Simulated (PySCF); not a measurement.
# How long does CAM-B3LYP take for C3H3O2Pr?

C3H3O2Pr has 9 atoms, and is taken here with a charge of +3 and with spin multiplicity 1. A run at the CAM-B3LYP level (115 basis functions) took 10 s in PySCF, on 2 threads of an Arm Neoverse V1, building on an earlier run. Every run below took under a minute.

Neighbour distances include: Pr–O 2.01 Å, Pr–C 3.15 Å, C–O 1.34 Å, C–C 1.40 Å. Single points with forces, run with PySCF 2.14.0. Settings: Pr lcecp-2-SVP with ECP47, O def2-SVP, C def2-SVP, H def2-SVP (115 functions); density fitting; one f electron in the core, outside the multiplicity; started from an earlier run. Hardware for each run: 2 threads of an Arm Neoverse V1.

| Method | Energy (hartree) | HOMO–LUMO gap (eV) | Wall time |
| --- | --- | --- | --- |
| BLYP | −304.28837 | 1.81 | 9.9 s |
| CAM-B3LYP | −304.19966 | 5.69 | 10 s |

No ratio is drawn from the two times, because of a start from an earlier run.

The CAM-B3LYP run was launched with `OMP_NUM_THREADS=2 python run.py`.

Times are wall-clock times, each measured once on a host shared with other jobs, which makes it rough. The results hold for the settings shown, and need not be converged.
